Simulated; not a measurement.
What r²SCAN and PBE0 cost for C2H2AlN

C2H2AlN (SMILES C=C=[N][Al]) has 6 atoms, and is taken here as neutral and with spin multiplicity 3, which need not be its ground state. A run at the PBE0/def2-TZVPD level (172 basis functions) took 14 s, on 2 threads of an Arm Neoverse V1.

Neighbour distances: Al–N 1.76 Å, C–N 1.24 Å, C–C 1.32 Å, C–H 1.08 Å. Single points, computed with an electronic-structure code. Settings: unrestricted. Hardware for each run: 2 threads of an Arm Neoverse V1.

Method     Basis                    Energy (hartree)  Wall time  Notes
r²SCAN-D4  def2-SVP (70 functions)  −374.20116        2.1 s      no search from other starts
HF         STO-3G (26 functions)    −368.55639        0.24 s

No cost ratio is given, since the runs differ in settings. ⟨S²⟩ of the unrestricted determinant reaches 2.18, against 2.00 for a pure spin state.

Another geometry was used too. Neighbour distances: Al–N 1.82 Å, C–N 1.21 Å, C–C 1.32 Å, C–H 1.09 Å. Single point, run with an electronic-structure code. Settings: def2-TZVPD (172 functions); unrestricted. PBE0 took 14 s on 2 threads of an Arm Neoverse V1. Result: energy −374.25676 hartree.

The PBE0/def2-TZVPD run was launched with:
    dft run input.yaml --threads 2 --pin off --max-ram 4350MiB --events-out events.jsonl --progress --plain --runs-dir runs

Each time is the wall time of a single run on a host shared with other jobs, which makes it rough. The program was a development build of December 2026, and later builds may differ in speed. Unless noted, its times include a search for a lower state from other starts. Results belong to these settings; their convergence is not shown here.
